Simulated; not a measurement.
# What LDA and CCSD(T) cost for CH6NO3Ta

CH6NO3Ta (SMILES C[N]=[Ta]([OH])([OH])[OH]) has 12 atoms, and is taken here as neutral and with spin multiplicity 1. A run at the CCSD(T)/def2-SVP level (132 basis functions) finished in 20 s, on 4 threads of an Intel Xeon Platinum 8259CL (Cascade Lake).

Neighbour distances include: Ta–O 1.92 Å, Ta–N 1.77 Å, C–N 1.42 Å, O–H 0.96 Å. Single points, computed with an electronic-structure code. Settings: core potential. Hardware for each run: 4 threads of an Intel Xeon Platinum 8259CL (Cascade Lake).

| Method | Basis | Energy (hartree) | Correlation energy (hartree) | HOMO–LUMO gap (eV) | Dipole (D) | Wall time | Notes |
| --- | --- | --- | --- | --- | --- | --- | --- |
| LDA | def2-TZVPP (295 functions) | −376.98973 | – | 5.02 | – | 1.9 s |  |
| revPBE-D4 | def2-TZVPP (295 functions) | −379.51229 | – | 5.07 | – | 3.1 s |  |
| B97M-V | def2-TZVPP (295 functions) | −379.44849 | – | 5.39 | – | 12 s |  |
| r²SCAN-D4 | def2-TZVPP (295 functions) | −379.39828 | – | 5.80 | 2.34 | 6.0 s | also forces |
| BHLYP-D4 | def2-TZVPP (295 functions) | −379.23597 | – | 8.77 | – | 4.7 s |  |
| HSE06-D4 | def2-TZVPP (295 functions) | −379.14804 | – | 6.31 | – | 4.8 s |  |
| PBE0-D4 | def2-TZVPP (295 functions) | −379.16447 | – | 7.07 | – | 4.3 s |  |
| B2PLYP | def2-TZVPP (295 functions) | −379.19791 | – | – | – | 8.5 s | 5 frozen orbitals |
| MP2 | def2-TZVPP (295 functions) | −378.66457 | −1.52480 | – | – | 5.5 s | 5 frozen orbitals |
| RPA@PBE | def2-TZVPP (295 functions) | −379.33037 | −2.28314 | – | – | 9.0 s | 5 frozen orbitals |
| CCSD(T) | def2-SVP (132 functions) | −377.94049 | −1.22517 | – | – | 20 s | 5 frozen orbitals |

On like hardware and at like settings, B2PLYP/def2-TZVPP took about 4.6 times as long as LDA/def2-TZVPP, MP2/def2-TZVPP about 3.0 times and RPA@PBE/def2-TZVPP about 4.9 times. No ratio to LDA/def2-TZVPP is drawn for r²SCAN-D4/def2-TZVPP or CCSD(T)/def2-SVP, since the runs differ in settings.

The CCSD(T)/def2-SVP run was launched with `dft run in.yaml --threads 4 --pin off --events-out ev --progress --plain --max-ram 11315MiB`.

Each time is the wall time of a single run on a host shared with other jobs, which makes it rough. The program was a development build of December 2026, and later builds may differ in speed. Unless noted, its times include a search for a lower state from other starts. The results hold for the settings shown, and need not be converged.
